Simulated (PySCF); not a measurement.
Timings for C6H7NO2P: PBE0 and B3LYP

C6H7NO2P (SMILES CP(=O)([O-])c1ccccn1) has 17 atoms, and is taken here with a charge of −1 and with spin multiplicity 1. A TDDFT calculation at the B3LYP/def2-SVPD level (266 basis functions) needed 99 s in PySCF, on 1 thread of an Intel Xeon Platinum 8488C (Sapphire Rapids).

Neighbour distances include: P–O 1.51 Å, C–P 1.84 to 1.86 Å, C–N 1.33 to 1.34 Å, C–C 1.39 to 1.41 Å. TDDFT calculation with polarisability, run with PySCF 2.14.0 (with in-house routines). Settings: def2-SVPD (266 functions); density fitting; continuum solvent, chloroform. B3LYP (6 singlets) took 99 s on 1 thread of an Intel Xeon Platinum 8488C (Sapphire Rapids). Result: lowest singlet excitation 4.27 eV, HOMO–LUMO gap 5.29 eV.

The geometry is the same as above. NMR calculation with field gradients, run with PySCF 2.14.0 (with in-house routines). Settings: pcSseg-1 (212 functions); density fitting; continuum solvent, chloroform. PBE0 took 67 s on 1 thread of an Intel Xeon Platinum 8488C (Sapphire Rapids). Result: mean C shielding 59.6 ppm, mean H shielding 26.28 ppm, HOMO–LUMO gap 5.62 eV.

Each time is the wall time of a single run on a shared host, where other jobs can slow it. Results belong to these settings; their convergence is not shown here.
